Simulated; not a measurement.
# The cost of calculations on B8SiH10

B8SiH10 has 19 atoms, and is taken here with a charge of −2 and with spin multiplicity 1. A run at the RPA@PBE/def2-SVPD level (264 basis functions) needed 10 s, on 4 threads of an Intel Xeon Platinum 8488C (Sapphire Rapids), building on an earlier run. Every run below took under a minute.

Neighbour distances: B–Si 2.00 Å, B–B 1.63 to 1.90 Å, Si–H 1.52 to 1.53 Å, B–H 1.22 to 1.23 Å. Single points, computed with an electronic-structure code. Settings: no search from other starts; started from an earlier run. Each run used 4 threads of an Intel Xeon Platinum 8488C (Sapphire Rapids).

| Method | Basis | Energy (hartree) | Correlation energy (hartree) | HOMO–LUMO gap (eV) | Wall time | Notes |
| --- | --- | --- | --- | --- | --- | --- |
| LDA | def2-TZVPD (429 functions) | −490.99337 | – | 1.89 | 5.0 s |  |
| PBE-D4 | def2-TZVPD (429 functions) | −493.97170 | – | 1.72 | 8.5 s | also forces |
| r²SCAN-D4 | def2-TZVPD (429 functions) | −494.28214 | – | 2.40 | 10 s |  |
| BHLYP-D4 | def2-TZVPD (429 functions) | −494.31521 | – | 4.04 | 14 s |  |
| PBE0-D4 | def2-TZVPD (429 functions) | −494.05783 | – | 2.99 | 16 s |  |
| PBE-QIDH | def2-TZVPD (429 functions) | −493.90798 | – | – | 28 s | 13 frozen orbitals |
| MP2 | def2-SVPD (264 functions) | −492.86262 | −0.95211 | – | 6.5 s | 13 frozen orbitals |
| RPA@PBE | def2-SVPD (264 functions) | −493.44847 | −1.59767 | – | 10 s | 13 frozen orbitals |

No ratio to PBE-D4/def2-TZVPD is drawn for the higher levels, since the runs differ in settings. The highest filled level lies above zero in at least one run, where the extra charge is then held only by the finite basis.

The RPA@PBE/def2-SVPD run was launched with `dft run in.yaml --threads 4 --pin off --events-out ev --progress --plain --max-ram 4787MiB`.

Times are wall-clock times, each measured once on a host shared with other jobs, which makes it rough. The times of the program are those of a development build of December 2026. Results belong to these settings; their convergence is not shown here.
